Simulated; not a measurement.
# What PBE and PBE0 cost for CuCd6Te6Cl2

CuCd6Te6Cl2 has 15 atoms, and is taken here with a charge of +1 and with spin multiplicity 1. A run at the PBE0-D4/def2-TZVP level (659 basis functions) took 8.5 s, on one NVIDIA H100 GPU and 2 threads of an AMD EPYC 7R13 (Zen 3), building on an earlier run. Every run below took under ten seconds.

Neighbour distances include: Te–Te 2.90 Å, Cd–Te 2.66 to 2.86 Å, Cd–Cd 3.39 to 3.49 Å, Cu–Te 2.56 to 2.67 Å. Single points, computed with an electronic-structure code. Settings: def2-TZVP (659 functions); no search from other starts; density fitting; core potential; started from an earlier run. Each run used one NVIDIA H100 GPU and 2 threads of an AMD EPYC 7R13 (Zen 3).

| Method | Energy (hartree) | HOMO–LUMO gap (eV) | Wall time |
| --- | --- | --- | --- |
| PBE-D4 | −5175.62747 | 1.63 | 6.5 s |
| PBE0-D4 | −5175.73799 | 3.13 | 8.5 s |

No cost ratio is given, because of a start from an earlier run.

The PBE0-D4 run was launched with `dft run in.yaml --threads 2 --pin off --events-out ev --progress --plain --max-ram 32768MiB --backend cuda --devices 0, --max-vram 18GiB`.

Times are wall-clock times, each measured once on a shared host, where other jobs can slow it. Other jobs may have used the GPU too. The times of the program are those of a development build of December 2026. The results hold for the settings shown, and need not be converged.
